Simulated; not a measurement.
# The cost of calculations on ZnAl48O72

The system is a supercell of composition ZnAl48O72 with a charge of +1 per cell. A run at the HSE06 level (121 atoms, 1×1×1 shifted k mesh) needed 73 s, on one NVIDIA GB300 GPU and 8 threads of an Arm Neoverse V2. Every run below took under five minutes.

Cell: 121 atoms, edges of 9.548, 9.548 and 13.014 Å, angles of 90°, 90° and 120°, 8.49 Å³ per atom. Single points with forces, populations and analysis of states, computed with an electronic-structure code. Settings: a 1×1×1 shifted k mesh; spin-polarised; symmetry off.
- LDA (plane waves to 420 eV with PAW): 8.6 s on one NVIDIA H100 GPU and 4 threads of an AMD EPYC 7R13 (Zen 3); gap 0.55 eV, largest force 0.110 eV/Å, net moment 1.00 μB
- PBE (plane waves to 420 eV with PAW): 6.0 s on one NVIDIA H100 GPU and 4 threads of an AMD EPYC 7R13 (Zen 3); gap 0.81 eV, largest force 0.091 eV/Å, net moment 1.00 μB
- r²SCAN (plane waves to 500 eV with PAW): 11 s on one NVIDIA GB300 GPU and 8 threads of an Arm Neoverse V2; gap 1.50 eV, largest force 0.251 eV/Å, net moment 1.00 μB
- HSE06 (plane waves to 420 eV with PAW): 73 s on one NVIDIA GB300 GPU and 8 threads of an Arm Neoverse V2; gap 2.25 eV, largest force 0.480 eV/Å, net moment 1.00 μB
- PBE0 (plane waves to 420 eV with PAW): 85 s on one NVIDIA H100 GPU and 4 threads of an AMD EPYC 7R13 (Zen 3); gap 3.01 eV, largest force 0.482 eV/Å, net moment 1.00 μB

No ratio to PBE is drawn for r²SCAN, HSE06 or PBE0, because of different hardware or settings or searches for a lower state. From PBE to HSE06 the gap goes from 0.81 to 2.25 eV.

The HSE06 run was launched with `dft run in.yaml --threads 8 --pin off --max-ram 118750MiB --runs-dir r --events-out ev --progress --plain --backend cuda --devices 0,`.

Each time is the wall time of a single run on a host shared with other jobs, which makes it rough. Other jobs may have used the GPU too. The program was a development build of December 2026, and later builds may differ in speed. With spin, its times can include a search for a lower state. Gaps lie between the cell's highest filled and lowest empty level on the k mesh. The 1×1×1 mesh is coarse, and a denser one would cost more. The results hold for the settings shown, and need not be converged.
